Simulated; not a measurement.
The cost of calculations on CH4Br2Si

CH4Br2Si (SMILES C[SiH](Br)Br) has 8 atoms, and is taken here as neutral and with spin multiplicity 3, which need not be its ground state. A run at the PBE0/def2-TZVPD level (230 basis functions) took 93 s, on 2 threads of an Arm Neoverse V2.

Neighbour distances: Si–Br 2.22 Å, Si–C 1.86 Å, Si–H 1.49 Å, C–H 1.10 Å. Single point, run with an electronic-structure code. Settings: def2-TZVPD (230 functions); unrestricted. PBE0 took 93 s on 2 threads of an Arm Neoverse V2. Result: energy −5477.45977 hartree.

Another geometry was used too. Neighbour distances: Si–Br 2.22 Å, Si–C 1.88 Å, Si–H 1.45 Å, C–H 1.09 Å. Single point, run with an electronic-structure code. Settings: def2-SVP (116 functions); unrestricted; no search from other starts. r²SCAN-D4 took 6.9 s on 2 threads of an Arm Neoverse V2. Result: energy −5477.37835 hartree.

The PBE0/def2-TZVPD run was launched with:
    dft run input.yaml --threads 2 --pin off --max-ram 4350MiB --events-out events.jsonl --progress --plain --runs-dir runs

Times are wall-clock times, each measured once on a shared host, where other jobs can slow it. The times of the program are those of a development build of December 2026. Unless noted, its times include a search for a lower state from other starts. The results hold for the settings shown, and need not be converged.
